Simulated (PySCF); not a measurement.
# How long does B3LYP take for C12H21NO3?

C12H21NO3 (SMILES CCOCCN1CCC(O)(C#CCO)CC1) has 37 atoms, and is taken here as neutral and with spin multiplicity 1. An NMR calculation at the B3LYP/pcSseg-1 level (377 basis functions) took 4.6 min in PySCF, on 1 thread of an Intel Xeon at 2.3 GHz.

Neighbour distances include: C–O 1.41 to 1.42 Å, C–N 1.45 Å, C–C 1.20 to 1.54 Å, O–H 0.96 Å. NMR calculations, computed with PySCF 2.14.0 (with in-house routines). Settings: pcSseg-1 (377 functions); density fitting. Each one ran with 1 thread of an Intel Xeon at 2.3 GHz.

| Method | Mean C shielding (ppm) | Mean H shielding (ppm) | HOMO–LUMO gap (eV) | Wall time |
| --- | --- | --- | --- | --- |
| PBE | 119.2 | 29.11 | 4.41 | 5.5 min |
| B3LYP | 119.2 | 29.36 | 6.28 | 4.6 min |
| PBE0 | 125.5 | 29.26 | 6.75 | 4.1 min |

No ratio to PBE is drawn for B3LYP or PBE0, because of possibly different loads on the hosts.

Each time is the wall time of a single run on a shared host, where other jobs can slow it. The results hold for the settings shown, and need not be converged.
